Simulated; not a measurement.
# Timings for SnSi2N4: PBEsol and r²SCAN

The system is a crystal of composition SnSi2N4. A relaxation of cell and atoms at the r²SCAN+rVV10 level (7 atoms, 8×8×8 k mesh) needed 45 s, on 4 threads of an Arm Neoverse V2. Every run below took under a minute.

Starting cell: 7 atoms, space group I-4, edges of 5.155 Å, angles of 127.5°, 127.5° and 77.4°, 11.94 Å³ per atom. Relaxation of cell and atoms, run with an electronic-structure code. Settings: plane waves to 500 eV with PAW; an 8×8×8 k mesh; no spin polarisation. r²SCAN+rVV10 took 45 s on 4 threads of an Arm Neoverse V2. Result: relaxed volume 11.84 Å³/atom, gap 2.49 eV.

Starting cell: 7 atoms, space group I-4, edges of 5.628 Å, angles of 131°, 131° and 71.8°, 14.19 Å³ per atom. Relaxation of cell and atoms, computed with an electronic-structure code. Settings: plane waves to 420 eV with PAW; a 6×6×6 k mesh; no spin polarisation. PBEsol took 20 s on 4 threads of an Arm Neoverse V2. Result: relaxed volume 11.94 Å³/atom, gap 2.00 eV.

The r²SCAN+rVV10 run was launched with `dft run input.yaml --threads 4 --pin off --max-ram 4608MiB --backend cpu --events-out ev --progress --plain --runs-dir out`.

Times are wall-clock times, each measured once on a shared host, where other jobs can slow it. The program was a development build of December 2026, and later builds may differ in speed. Gaps are read on the k mesh, which can miss the band edges. The results hold for the settings shown, and need not be converged.
